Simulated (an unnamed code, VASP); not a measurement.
# The cost of calculations on Cs2LiF3

The system is a crystal of composition Cs2LiF3. A relaxation of cell and atoms at the r²SCAN+rVV10 level (6 atoms, 4×4×6 k mesh) took 3.1 h in VASP, with 1 MPI rank on an AMD EPYC (Zen 3).

Starting cell: 6 atoms, space group Cmmm, edges of 7.145, 7.145 and 3.578 Å, angles of 90°, 90° and 135°, 21.51 Å³ per atom. Relaxation of cell and atoms, computed with VASP 6.6.1. Settings: plane waves to 830 eV with PAW (Cs_sv, F, Li_sv); a 4×4×6 k mesh; no spin polarisation. r²SCAN+rVV10 took 3.1 h with 1 MPI rank on an AMD EPYC (Zen 3). Result: relaxed volume 21.53 Å³/atom, gap 5.53 eV.

The time of r²SCAN+rVV10 includes a first relaxation with PBE, which took 21 min.

Starting cell: 6 atoms, space group Cmmm, edges of 6.304, 6.304 and 4.243 Å, angles of 90°, 90° and 129.4°, 21.71 Å³ per atom. Relaxation of cell and atoms, computed with the unnamed code. Further output: fields on a grid. Settings: plane waves to 420 eV with PAW; a 4×4×6 k mesh; no spin polarisation; PBEsol. Result: relaxed volume 21.51 Å³/atom, gap 4.92 eV.

Each step of the r²SCAN+rVV10 run was launched with `mpirun -np 1 vasp_std > vasp.out`.

Each time is the wall time of a single run on a host shared with other jobs, which makes it rough. Gaps are read on the k mesh, which can miss the band edges. Results belong to these settings; their convergence is not shown here.
